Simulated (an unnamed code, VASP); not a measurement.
# RbTaTe3: results and run times by method

The system is a crystal of composition RbTaTe3. A relaxation of cell and atoms at the r²SCAN+rVV10 level (10 atoms, 4×4×4 k mesh) took 45 min in VASP, with 1 MPI rank on an AMD EPYC (Zen 5).

Starting cell: 10 atoms, space group Pm-3m, edges of 7.727 Å, angles of 60°, 32.63 Å³ per atom. Relaxation of cell and atoms, run with VASP 6.6.1. Settings: plane waves to 550 eV with PAW (Rb_sv, Ta_pv, Te); a 4×4×4 k mesh; no spin polarisation. r²SCAN+rVV10 took 45 min with 1 MPI rank on an AMD EPYC (Zen 5). Result: relaxed volume 33.32 Å³/atom, gap 0.06 eV.

The time of r²SCAN+rVV10 includes a first relaxation with PBE, which took 6.4 min.

Starting cell: 10 atoms, space group Fm-3m, edges of 8.190 Å, angles of 60°, 38.85 Å³ per atom. Relaxation of cell and atoms, run with the unnamed code. Settings: plane waves to 420 eV with PAW; a 4×4×4 k mesh; no spin polarisation; PBEsol. Result: relaxed volume 32.63 Å³/atom, gap 0.04 eV.

Each step of the r²SCAN+rVV10 run was launched with `mpirun -np 1 vasp_std > vasp.out`.

Times are wall-clock times, each measured once on a host shared with other jobs, which makes it rough. Gaps are read on the k mesh, which can miss the band edges. Results belong to these settings; their convergence is not shown here.
